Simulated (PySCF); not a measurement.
# The cost of calculations on C2N2Pb

C2N2Pb has 5 atoms, and is taken here as neutral and with spin multiplicity 1. A run at the CAM-B3LYP level (82 basis functions) took 2.6 s in PySCF, on 2 threads of an Arm Neoverse V2, building on an earlier run.

Neighbour distances: Pb–C 2.29 Å, C–N 1.17 Å. Single points with forces, computed with PySCF 2.14.0. Settings: Pb def2-SVP with ECP60, C def2-SVP, N def2-SVP (82 functions); density fitting; started from an earlier run. Hardware for each run: 2 threads of an Arm Neoverse V2.
- BP86: 2.2 s; energy −378.54802 hartree, HOMO–LUMO gap 2.73 eV, dipole 6.26 D
- revPBE: 2.2 s; energy −378.43636 hartree, HOMO–LUMO gap 2.76 eV, dipole 6.28 D
- CAM-B3LYP: 2.6 s; energy −378.27046 hartree, HOMO–LUMO gap 6.90 eV, dipole 6.74 D
- TPSSh: 2.9 s; energy −378.34379 hartree, HOMO–LUMO gap 3.70 eV, dipole 6.56 D

No ratio to BP86 is drawn for CAM-B3LYP or TPSSh, because of a start from an earlier run.

The CAM-B3LYP run was launched with `OMP_NUM_THREADS=2 python run.py`.

Each time is the wall time of a single run on a host shared with other jobs, which makes it rough. Results belong to these settings; their convergence is not shown here.
